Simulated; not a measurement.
# What PBE and CCSD(T) cost for SiH4SeO

SiH4SeO (SMILES O[Se][SiH3]) has 7 atoms, and is taken here as neutral and with spin multiplicity 1. A run at the CCSD(T)/def2-TZVPP level (177 basis functions) needed 65 s, on 2 threads of an Arm Neoverse V2.

Neighbour distances: Si–Se 2.28 Å, Se–O 1.82 Å, Si–H 1.48 to 1.49 Å, O–H 0.96 Å. Single points, computed with an electronic-structure code. Settings: def2-TZVPP (177 functions). Each run used 2 threads of an Arm Neoverse V2.

| Method | Energy (hartree) | Correlation energy (hartree) | HOMO–LUMO gap (eV) | Wall time | Notes |
| --- | --- | --- | --- | --- | --- |
| PBE-D4 | −2768.12332 | – | – | 2.0 s |  |
| r²SCAN-D4 | −2768.63543 | – | – | 4.4 s |  |
| B3LYP-D4 | −2768.78089 | – | – | 3.1 s |  |
| PBE0-D4 | −2768.22605 | – | 5.43 | 3.1 s |  |
| ωB97M-V | −2768.52298 | – | – | 11 s |  |
| CCSD(T) | −2766.69991 | −0.69627 | – | 65 s | 15 frozen orbitals |

With matching settings and hardware, r²SCAN-D4 took about 2.2 times as long as PBE-D4, ωB97M-V about 5.3 times and CCSD(T) about 33 times.

The CCSD(T) run was launched with `dft run in.yaml --threads 2 --pin off --events-out ev --progress --plain --max-ram 4352MiB`.

Each time is the wall time of a single run on a shared host, where other jobs can slow it. The times of the program are those of a development build of December 2026. Unless noted, its times include a search for a lower state from other starts. Results belong to these settings; their convergence is not shown here.
